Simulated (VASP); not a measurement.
# What PBE and r²SCAN cost for Ti8CoN6

The system is a supercell of composition Ti8CoN6. A run at the r²SCAN level (15 atoms, 4×4×4 k mesh) took 59 min in VASP, with 1 MPI rank on an AMD EPYC (Zen 5).

Cell: 15 atoms, edges of 6.006 Å, angles of 60°, 10.21 Å³ per atom. Single points with forces, stress and populations, run with VASP 6.6.1. Settings: a 4×4×4 k mesh; spin-polarised.
- PBE (plane waves to 520 eV with PAW (Co, N, Ti_sv)): 7.1 min with 4 MPI ranks on an Intel Xeon Platinum 8559C (Emerald Rapids); no gap, pressure 20.0 GPa, largest force 0.329 eV/Å
- PBEsol (plane waves to 520 eV with PAW (Co, N, Ti_sv)): 8.7 min with 4 MPI ranks on an Intel Xeon Platinum 8259CL (Cascade Lake); no gap, pressure 11.6 GPa, largest force 0.317 eV/Å
- r²SCAN (plane waves to 580 eV with PAW (Co, N, Ti_sv)): 59 min with 1 MPI rank on an AMD EPYC (Zen 5); no gap, pressure 18.4 GPa, largest force 0.358 eV/Å

No ratio to PBE is drawn for r²SCAN, since the runs differ in hardware and settings. The time of r²SCAN includes a first step with PBE, which took 17 min.

Each step of the r²SCAN run was launched with `mpirun -np 1 vasp_std > vasp.out`.

Each time is the wall time of a single run on a shared host, where other jobs can slow it. Some runs may not have reached the lowest state. Results belong to these settings; their convergence is not shown here.
